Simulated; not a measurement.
# Timings for ZrZn15Si16P32: PBEsol and HSE06

The system is a supercell of composition ZrZn15Si16P32 with a charge of +1 per cell. A run at the HSE06 level (64 atoms, 1×1×1 shifted k mesh) took 57 s, on one NVIDIA GB300 GPU and 8 threads of an Arm Neoverse V2.

Cell: 64 atoms, edges of 10.705, 10.705 and 10.445 Å, angles of 90°, 18.70 Å³ per atom. Single point with forces, populations and analysis of states, computed with an electronic-structure code. Settings: plane waves to 420 eV with PAW; a 1×1×1 shifted k mesh; spin-polarised; symmetry off. HSE06 took 57 s on one NVIDIA GB300 GPU and 8 threads of an Arm Neoverse V2. Result: largest force 0.363 eV/Å.

At one k point in this cell, the results of HSE06 may be off.

Starting cell: 64 atoms, edges of 10.705, 10.705 and 10.445 Å, angles of 90°, 18.70 Å³ per atom. Its atoms' positions may differ from those above. Relaxation of the atoms, run with an electronic-structure code. Further output: populations. Settings: plane waves to 420 eV with PAW; a 1×1×1 shifted k mesh; spin-polarised; symmetry off. PBEsol took 14 s on one NVIDIA GB300 GPU and 8 threads of an Arm Neoverse V2. Result: gap 0.26 eV, net moment 1.00 μB.

The HSE06 run was launched with `dft run in.yaml --threads 8 --pin off --max-ram 118750MiB --runs-dir r --events-out ev --progress --plain --backend cuda --devices 0,`.

Times are wall-clock times, each measured once on a shared host, where other jobs can slow it. Other jobs may have used the GPU too. The program was a development build of December 2026, and later builds may differ in speed. With spin, its times can include a search for a lower state. Gaps lie between the cell's highest filled and lowest empty level on the k mesh. Results belong to these settings; their convergence is not shown here.
